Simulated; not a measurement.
C3H4Cu: results and run times by method

C3H4Cu has 8 atoms, and is taken here as neutral and with spin multiplicity 2. A run at the CCSD(T)/def2-SVP level (93 basis functions) needed 48 s, on 2 threads of an Arm Neoverse V1.

Neighbour distances: Cu–C 1.90 to 2.28 Å, C–C 1.29 to 1.69 Å, Cu–H 1.52 Å, C–H 1.09 to 1.10 Å. Single points, run with an electronic-structure code. Settings: unrestricted. Hardware for each run: 2 threads of an Arm Neoverse V1.

Method   Basis                       Energy (hartree)  Correlation energy (hartree)  Wall time  Notes
MP2      def2-TZVPP (213 functions)  −1756.01563       −1.25063                      31 s       8 frozen orbitals
CCSD(T)  def2-SVP (93 functions)     −1755.19126       −0.79575                      48 s       8 frozen orbitals

No ratio is drawn from the two times, since the runs differ in settings. The T1 diagnostic reaches 0.050, so coupled cluster is less dependable here than usual.

The CCSD(T)/def2-SVP run was launched with:
    dft run input.yaml --threads 2 --pin off --max-ram 4350MiB --events-out events.jsonl --progress --plain --runs-dir runs

Times are wall-clock times, each measured once on a shared host, where other jobs can slow it. The program was a development build of December 2026, and later builds may differ in speed. Unless noted, its times include a search for a lower state from other starts. Results belong to these settings; their convergence is not shown here.
